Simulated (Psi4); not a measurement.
# What revPBE and B3LYP cost for BH5Se

BH5Se has 7 atoms, and is taken here with a charge of −1 and with spin multiplicity 2. A run at the B3LYP/aug-cc-pVDZ level (104 basis functions) needed 56 s in Psi4, on 1 thread of an Intel Xeon 6975P-C (Granite Rapids).

Neighbour distances: B–Se 2.12 Å, Se–H 1.47 Å, B–H 1.20 to 1.21 Å. Single points with forces, computed with Psi4 1.11. Settings: aug-cc-pVDZ (104 functions); unrestricted.

| Method | Energy (hartree) | Wall time | Hardware |
| --- | --- | --- | --- |
| revPBE | −2429.13594 | 48 s | 1 thread, AMD EPYC 9R45 (Zen 5) |
| TPSS | −2429.29066 | 96 s | 1 thread, AMD EPYC 9R45 (Zen 5) |
| B3LYP | −2429.38663 | 56 s | 1 thread, Intel Xeon 6975P-C (Granite Rapids) |
| PBE0 | −2429.01294 | 55 s | 1 thread, Intel Xeon 6975P-C (Granite Rapids) |

With matching settings and hardware, TPSS took about 2.0 times as long as revPBE. No ratio to revPBE is drawn for B3LYP or PBE0, since the runs differ in hardware or settings. The highest filled level lies above zero in at least one run, where the extra charge is then held only by the finite basis.

The B3LYP run was launched with `psi4 -i input.in -o input.out -n 1`.

Times are wall-clock times, each measured once on a host shared with other jobs, which makes it rough. The results hold for the settings shown, and need not be converged.
